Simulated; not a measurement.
# What PBE and CCSD(T) cost for C2H5AlSi

C2H5AlSi (SMILES [CH3][AlH][C]#[SiH]) has 9 atoms, and is taken here as neutral and with spin multiplicity 1. A run at the CCSD(T)/def2-TZVPP level (216 basis functions) needed 62 s, on 2 threads of an Intel Xeon Platinum 8175M (Skylake). Every run below took under five minutes.

Neighbour distances include: Si–C 1.65 Å, Al–C 1.91 to 1.95 Å, Si–H 1.49 Å, Al–H 1.59 Å. Single points, computed with an electronic-structure code. Settings: def2-TZVPP (216 functions). Hardware for each run: 2 threads of an Intel Xeon Platinum 8175M (Skylake).
- PBE-D4: 2.8 s; energy −610.67156 hartree
- r²SCAN-D4: 4.7 s; energy −610.95747 hartree
- B3LYP-D4: 3.5 s; energy −611.12153 hartree
- PBE0-D4: 3.9 s; energy −610.72247 hartree, HOMO–LUMO gap 4.01 eV
- ωB97M-V: 11 s; energy −610.97453 hartree
- CCSD(T) (12 frozen orbitals): 62 s; energy −610.00517 hartree, correlation energy −0.60164 hartree

On like hardware and at like settings, r²SCAN-D4 took about 1.7 times as long as PBE-D4, ωB97M-V about 3.8 times and CCSD(T) about 22 times.

The CCSD(T) run was launched with `dft run in.yaml --threads 2 --pin off --events-out ev --progress --plain --max-ram 4352MiB`.

Times are wall-clock times, each measured once on a host shared with other jobs, which makes it rough. The program was a development build of December 2026, and later builds may differ in speed. Unless noted, its times include a search for a lower state from other starts. The results hold for the settings shown, and need not be converged.
